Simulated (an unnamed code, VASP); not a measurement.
# What HSE06 cost for Hg2Cd14Te16

The system is an interface cell of composition Hg2Cd14Te16. A run at the HSE06 level (32 atoms, 4×4×1 k mesh) needed 67 s in the unnamed code, on one NVIDIA GB200 GPU and 8 threads of an Arm Neoverse V2.

Cell: 32 atoms, edges of 4.589, 4.589 and 51.937 Å, angles of 90°. Single point with forces, populations and analysis of states, run with the unnamed code. Settings: plane waves to 420 eV with PAW; a 4×4×1 k mesh; no spin polarisation. HSE06 took 67 s on one NVIDIA GB200 GPU and 8 threads of an Arm Neoverse V2. Result: gap 1.18 eV, largest force 0.036 eV/Å.

The cell is the same as above. Single point with forces and stress, computed with VASP 6.6.1. Settings: plane waves to 400 eV with PAW (Cd, Hg, Te); a 6×6×1 k mesh; no spin polarisation; PBEsol. Result: gap 0.33 eV, largest force 0.010 eV/Å.

The HSE06 run was launched with `dft run in.yaml --threads 8 --pin off --max-ram 118750MiB --runs-dir r --events-out ev --progress --plain --backend cuda --devices 0, --max-vram 170GiB`.

Times are wall-clock times, each measured once on a host shared with other jobs, which makes it rough. Other jobs may have used the GPU too. The unnamed code was a development build of December 2026, and later builds may differ in speed. Gaps lie between the cell's highest filled and lowest empty level on the k mesh. The results hold for the settings shown, and need not be converged.
